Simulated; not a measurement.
# Zn15AlO16 at 3 levels of theory: results, times and hardware

The system is a supercell of composition Zn15AlO16. A run at the HSE06 level (32 atoms, 1×1×1 shifted k mesh) finished in 1.7 min, on 8 threads of an Arm Neoverse V1, building on an earlier run. Every run below took under five minutes.

Cell: 32 atoms, edges of 6.560, 6.560 and 10.588 Å, angles of 90°, 90° and 120°, 12.33 Å³ per atom. Single points with forces, run with an electronic-structure code. Settings: a 1×1×1 shifted k mesh; spin-polarised; total moment held. Each one ran with 8 threads of an Arm Neoverse V1.

| Method | Basis | Gap (eV) | Largest force (eV/Å) | Net moment (μB) | Wall time | Notes |
| --- | --- | --- | --- | --- | --- | --- |
| PBE | PAW (an earlier set), 550 eV | 0.11 | 0.011 | 1.00 | 11 s |  |
| r²SCAN | PAW (an earlier set), 500 eV | 0.13 | 0.094 | 1.00 | 15 s |  |
| HSE06 | PAW (an earlier set), 420 eV | 0.59 | 0.179 | 1.00 | 1.7 min | started from an earlier run; also populations, field gradients and analysis of states |

No ratio to PBE is drawn for r²SCAN or HSE06, since the runs differ in settings. At one k point in this cell, the results of HSE06 may be off.

The HSE06 run was launched with `dft run input.yaml --threads 8 --pin off --max-ram 19783MiB --backend cpu --events-out ev --progress --plain --runs-dir out`.

Times are wall-clock times, each measured once on a host shared with other jobs, which makes it rough. The times of the program are those of a development build of December 2026. With spin, its times can include a search for a lower state. Gaps lie between the cell's highest filled and lowest empty level on the k mesh. The 1×1×1 mesh is coarse, and a denser one would cost more. Results belong to these settings; their convergence is not shown here.
